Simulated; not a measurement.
# What r²SCAN and CCSD(T) cost for C3H10GeSi

C3H10GeSi (SMILES [SiH3]C1C[CH]1[GeH3]) has 15 atoms, and is taken here as neutral and with spin multiplicity 1. A run at the CCSD(T)/def2-SVP level (142 basis functions) needed 46 s, on 2 threads of an AMD EPYC 7R43 (Zen 3).

Neighbour distances include: Ge–C 1.96 Å, Si–C 1.88 Å, C–C 1.51 to 1.53 Å, Ge–H 1.55 Å. Single points, computed with an electronic-structure code. Hardware for each run: 2 threads of an AMD EPYC 7R43 (Zen 3).
- MP2 (def2-TZVPP, 323 functions; 17 frozen orbitals): 21 s; energy −2484.63114 hartree, correlation energy −0.90365 hartree
- CCSD(T) (def2-SVP, 142 functions; 17 frozen orbitals): 46 s; energy −2484.08255 hartree, correlation energy −0.84618 hartree

No cost ratio is given, since the runs differ in settings.

Another geometry was used too. Neighbour distances include: Ge–C 1.95 Å, Si–C 1.88 Å, C–C 1.50 to 1.51 Å, Ge–H 1.50 Å. Single point, run with an electronic-structure code. Settings: def2-SVP (142 functions); no search from other starts. r²SCAN-D4 took 4.8 s on 2 threads of an AMD EPYC 7R43 (Zen 3). Result: energy −2486.23607 hartree, HOMO–LUMO gap 7.73 eV.

The CCSD(T)/def2-SVP run was launched with `dft run input.yaml --threads 2 --pin off --max-ram 5220MiB --events-out events.jsonl --progress --plain --runs-dir runs`.

Each time is the wall time of a single run on a host shared with other jobs, which makes it rough. The times of the program are those of a development build of December 2026. Unless noted, its times include a search for a lower state from other starts. The results hold for the settings shown, and need not be converged.
